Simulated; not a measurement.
# What PBE and PBE0 cost for Mo3N3

Mo3N3 has 6 atoms, and is taken here with a charge of +1 and with spin multiplicity 3, which need not be its ground state. A run at the PBE0-D4/def2-TZVP level (213 basis functions) needed 42 s, on 4 threads of an Arm Neoverse V1.

Neighbour distances: Mo–Mo 2.68 to 3.03 Å, Mo–N 1.82 to 1.87 Å. Single points, run with an electronic-structure code. Settings: def2-TZVP (213 functions); unrestricted; no search from other starts; core potential. Each one ran with 4 threads of an Arm Neoverse V1.
- PBE-D4 (started from an earlier run): 21 s; energy −368.63130 hartree
- r²SCAN-D4 (started from an earlier run): 51 s; energy −368.71941 hartree
- PBE0-D4: 42 s; energy −368.44439 hartree

No ratio to PBE-D4 is drawn for r²SCAN-D4 or PBE0-D4, because of different settings or a start from an earlier run. ⟨S²⟩ of the unrestricted determinant reaches 3.99, against 2.00 for a pure spin state.

The PBE0-D4 run was launched with `dft run in.yaml --threads 4 --pin off --events-out ev --progress --plain --max-ram 4787MiB`.

Each time is the wall time of a single run on a shared host, where other jobs can slow it. The program was a development build of December 2026, and later builds may differ in speed. Results belong to these settings; their convergence is not shown here.
